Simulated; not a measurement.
# NbNH2OClF at 11 levels of theory: results, times and hardware

NbNH2OClF (SMILES [NH2][Nb](=[O])([F])[Cl]) has 7 atoms, and is taken here as neutral and with spin multiplicity 1. A run at the CCSD(T)/def2-TZVPP level (219 basis functions) took 3.2 min, on 4 threads of an Arm Neoverse V1. Every run below took under five minutes.

Neighbour distances include: Nb–Cl 2.31 Å, Nb–F 1.87 Å, Nb–O 1.68 Å, Nb–N 1.94 Å. Single points, run with an electronic-structure code. Settings: core potential. Each one ran with 4 threads of an Arm Neoverse V1.

| Method | Basis | Energy (hartree) | Correlation energy (hartree) | HOMO–LUMO gap (eV) | Dipole (D) | Wall time | Notes |
| --- | --- | --- | --- | --- | --- | --- | --- |
| BLYP-D4 | def2-TZVPP (219 functions) | −748.55241 | – | 4.51 | – | 2.2 s |  |
| revPBE-D4 | def2-TZVPP (219 functions) | −748.49818 | – | 4.56 | – | 2.2 s |  |
| B97M-V | def2-TZVPP (219 functions) | −748.40548 | – | 5.06 | – | 9.0 s |  |
| r²SCAN-D4 | def2-TZVPP (219 functions) | −748.48779 | – | 4.98 | 3.46 | 5.0 s | also forces |
| BHLYP-D4 | def2-TZVPP (219 functions) | −748.35727 | – | 9.02 | – | 3.0 s |  |
| HSE06-D4 | def2-TZVPP (219 functions) | −748.16150 | – | 5.98 | – | 3.2 s |  |
| PBE0-D4 | def2-TZVPP (219 functions) | −748.18006 | – | 6.77 | – | 2.9 s |  |
| B2PLYP | def2-TZVPP (219 functions) | −748.23477 | – | – | – | 6.0 s | 8 frozen orbitals |
| MP2 | def2-QZVPP (382 functions) | −747.65417 | −1.49644 | – | – | 14 s | 8 frozen orbitals |
| RPA@PBE | def2-TZVPP (219 functions) | −748.06651 | −2.02445 | – | – | 7.0 s | 8 frozen orbitals |
| CCSD(T) | def2-TZVPP (219 functions) | −747.54767 | −1.41793 | – | – | 3.2 min | 8 frozen orbitals |

On like hardware and at like settings, B2PLYP/def2-TZVPP took about 2.7 times as long as BLYP-D4/def2-TZVPP, RPA@PBE/def2-TZVPP about 3.2 times and CCSD(T)/def2-TZVPP about 87 times. No ratio to BLYP-D4/def2-TZVPP is drawn for r²SCAN-D4/def2-TZVPP or MP2/def2-QZVPP, since the runs differ in settings.

The CCSD(T)/def2-TZVPP run was launched with `dft run in.yaml --threads 4 --pin off --events-out ev --progress --plain --max-ram 10444MiB`.

Each time is the wall time of a single run on a host shared with other jobs, which makes it rough. The times of the program are those of a development build of December 2026. Unless noted, its times include a search for a lower state from other starts. The results hold for the settings shown, and need not be converged.
